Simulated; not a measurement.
# Si2H4F2 at 11 levels of theory: results, times and hardware

Si2H4F2 has 8 atoms, and is taken here with a charge of −1 and with spin multiplicity 2. A run at the CCSD(T)/def2-SVP level (84 basis functions) took 41 s, on 1 thread of an Arm Neoverse N1.

Neighbour distances: Si–Si 2.37 Å, Si–F 1.67 to 1.70 Å, Si–H 1.52 to 1.55 Å. Single points, run with an electronic-structure code. Settings: def2-SVP (84 functions); unrestricted. Hardware for each run: 1 thread of an Arm Neoverse N1.

| Method | Energy (hartree) | Correlation energy (hartree) | Wall time | Notes |
| --- | --- | --- | --- | --- |
| PBE | −780.32076 | – | 5.4 s |  |
| SVWN5 | −777.20594 | – | 2.7 s |  |
| r²SCAN | −780.68353 | – | 14 s |  |
| HF | −778.78952 | – | 2.5 s |  |
| B3LYP | −780.85968 | – | 7.5 s |  |
| PBE0-D4 | −780.38722 | – | 7.5 s |  |
| ωB97M-V | −780.70678 | – | 38 s |  |
| B2PLYP | −780.40391 | – | 8.4 s | 12 frozen orbitals |
| MP2 | −779.36495 | −0.57543 | 2.6 s | 12 frozen orbitals |
| RPA@PBE | −779.68291 | −0.94126 | 7.5 s | 12 frozen orbitals |
| CCSD(T) | −779.41764 | −0.62812 | 41 s | 12 frozen orbitals |

No ratio to PBE is drawn for the higher levels, because of different settings or searches for a lower state. MP2 gives 92 % of the correlation energy of CCSD(T).

The CCSD(T) run was launched with `dft run input.yaml --threads 1 --pin off --max-ram 3480MiB --events-out events.jsonl --progress --plain --runs-dir runs`.

Each time is the wall time of a single run on a host shared with other jobs, which makes it rough. The program was a development build of December 2026, and later builds may differ in speed. Unless noted, its times include a search for a lower state from other starts. Results belong to these settings; their convergence is not shown here.
